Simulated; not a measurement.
CHClFTe at 2 levels of theory: results, times and hardware

CHClFTe (SMILES F[Te][CH]Cl) has 5 atoms, and is taken here as neutral and with spin multiplicity 2. A run at the r²SCAN-D4/def2-SVP level (77 basis functions) took 8.7 s, on 1 thread of an AMD EPYC (Zen 3).

Neighbour distances: Te–F 2.02 Å, C–Te 2.05 Å, C–Cl 1.69 Å, C–H 1.08 Å. Single points, run with an electronic-structure code. Settings: unrestricted. Hardware for each run: 1 thread of an AMD EPYC (Zen 3).

Method     Basis                    Energy (hartree)  Wall time  Notes
r²SCAN-D4  def2-SVP (77 functions)  −866.44548        8.7 s      no search from other starts; core potential
HF         STO-3G (47 functions)    −7137.63679       7.5 s

No cost ratio is given, since the runs differ in settings.

The r²SCAN-D4/def2-SVP run was launched with:
    dft run input.yaml --threads 1 --pin off --max-ram 2610MiB --events-out events.jsonl --progress --plain --runs-dir runs

Times are wall-clock times, each measured once on a shared host, where other jobs can slow it. The times of the program are those of a development build of December 2026. Unless noted, its times include a search for a lower state from other starts. Results belong to these settings; their convergence is not shown here.
